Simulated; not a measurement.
# How long does r²SCAN take for Ca3P2?

The system is a crystal of composition Ca3P2. A run at the r²SCAN level (5 atoms, 6×6×10 k mesh) took 95 s, on 1 thread of an Arm Neoverse V2. Every run below took under five minutes.

Cell: 5 atoms, space group P6/mmm, edges of 7.478, 7.478 and 3.829 Å, angles of 90°, 90° and 120°, 37.08 Å³ per atom. Single points with forces, stress, bands on a path, DOS, Bader charges, populations and fields on a grid, computed with an electronic-structure code. Settings: a 6×6×10 k mesh; no spin polarisation. Hardware for each run: 1 thread of an Arm Neoverse V2.
- PBE (plane waves to 420 eV with PAW): 63 s; no gap, pressure 0.0 GPa
- r²SCAN (plane waves to 500 eV with PAW): 95 s; no gap, pressure −0.1 GPa

No ratio is drawn from the two times, since the runs differ in settings.

The r²SCAN run was launched with `dft run input.yaml --threads 1 --pin off --max-ram 2560MiB --backend cpu --events-out ev --progress --plain --runs-dir out`.

Times are wall-clock times, each measured once on a host shared with other jobs, which makes it rough. The times of the program are those of a development build of December 2026. The results hold for the settings shown, and need not be converged.
